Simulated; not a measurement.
# C2H7NOSi2 at 3 levels of theory: results, times and hardware

C2H7NOSi2 (SMILES C#C[SiH](O)N[SiH3]) has 13 atoms, and is taken here as neutral and with spin multiplicity 1. A run at the CCSD(T)/def2-SVP level (127 basis functions) finished in 32 s, on 2 threads of an Intel Xeon at 2.5 GHz (Skylake/Cascade Lake). Every run below took under a minute.

Neighbour distances include: Si–O 1.66 Å, Si–N 1.73 to 1.74 Å, Si–C 1.84 Å, C–C 1.22 Å. Single points, computed with an electronic-structure code. Each run used 2 threads of an Intel Xeon at 2.5 GHz (Skylake/Cascade Lake).
- MP2 (def2-TZVPP, 306 functions; 14 frozen orbitals): 29 s; energy −788.15787 hartree, correlation energy −0.99467 hartree
- CCSD(T) (def2-SVP, 127 functions; 14 frozen orbitals): 32 s; energy −787.57172 hartree, correlation energy −0.87712 hartree

No ratio is drawn from the two times, since the runs differ in settings.

Another geometry was used too. Neighbour distances include: Si–O 1.62 Å, Si–N 1.73 to 1.74 Å, Si–C 1.86 Å, C–C 1.20 Å. Single point, computed with an electronic-structure code. Settings: def2-SVP (127 functions); no search from other starts. r²SCAN-D4 took 5.7 s on 2 threads of an Intel Xeon at 2.5 GHz (Skylake/Cascade Lake). Result: energy −788.89730 hartree, HOMO–LUMO gap 5.78 eV.

The CCSD(T)/def2-SVP run was launched with `dft run input.yaml --threads 2 --pin off --max-ram 5220MiB --events-out events.jsonl --progress --plain --runs-dir runs`.

Each time is the wall time of a single run on a shared host, where other jobs can slow it. The times of the program are those of a development build of December 2026. Unless noted, its times include a search for a lower state from other starts. Results belong to these settings; their convergence is not shown here.
